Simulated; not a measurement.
# C2H3FTe: results and run times by method

C2H3FTe (SMILES FC1C[Te]1) has 7 atoms, and is taken here as neutral and with spin multiplicity 1. A run at the CCSD(T)/def2-TZVPP level (185 basis functions) finished in 2.0 min, on 2 threads of an Arm Neoverse V1. Every run below took under five minutes.

Neighbour distances: C–Te 2.18 Å, C–F 1.35 Å, C–C 1.45 Å, C–H 1.08 Å. Single points, run with an electronic-structure code. Settings: core potential. Each run used 2 threads of an Arm Neoverse V1.

| Method | Basis | Energy (hartree) | Correlation energy (hartree) | HOMO–LUMO gap (eV) | Dipole (D) | Wall time | Notes |
| --- | --- | --- | --- | --- | --- | --- | --- |
| LDA | def2-TZVPP (185 functions) | −444.18277 | – | 3.01 | – | 1.4 s |  |
| BLYP-D4 | def2-TZVPP (185 functions) | −445.84236 | – | 2.97 | – | 2.3 s |  |
| B97M-V | def2-TZVPP (185 functions) | −445.87773 | – | 3.41 | – | 11 s |  |
| r²SCAN-D4 | def2-TZVPP (185 functions) | −445.94292 | – | 3.39 | 1.85 | 5.5 s | also forces |
| HSE06-D4 | def2-TZVPP (185 functions) | −445.74002 | – | 4.13 | – | 3.5 s |  |
| PBE0-D4 | def2-TZVPP (185 functions) | −445.75033 | – | 4.89 | – | 3.0 s |  |
| r²SCAN0-D4 | def2-TZVPP (185 functions) | −445.89084 | – | 5.12 | – | 5.5 s |  |
| PBE-QIDH | def2-TZVPP (185 functions) | −445.55707 | – | – | – | 7.0 s | 7 frozen orbitals |
| MP2 | def2-QZVPP (343 functions) | −445.21527 | −1.25615 | – | – | 19 s | 7 frozen orbitals |
| RPA@PBE | def2-TZVPP (185 functions) | −445.40080 | −1.49751 | – | – | 7.0 s | 7 frozen orbitals |
| CCSD(T) | def2-TZVPP (185 functions) | −445.02215 | −1.07262 | – | – | 2.0 min | 7 frozen orbitals |

With matching settings and hardware, PBE-QIDH/def2-TZVPP took about 5.2 times as long as LDA/def2-TZVPP, RPA@PBE/def2-TZVPP about 5.2 times and CCSD(T)/def2-TZVPP about 88 times. No ratio to LDA/def2-TZVPP is drawn for r²SCAN-D4/def2-TZVPP or MP2/def2-QZVPP, since the runs differ in settings.

The CCSD(T)/def2-TZVPP run was launched with `dft run in.yaml --threads 2 --pin off --events-out ev --progress --plain --max-ram 4352MiB`.

Times are wall-clock times, each measured once on a shared host, where other jobs can slow it. The times of the program are those of a development build of December 2026. Unless noted, its times include a search for a lower state from other starts. Results belong to these settings; their convergence is not shown here.
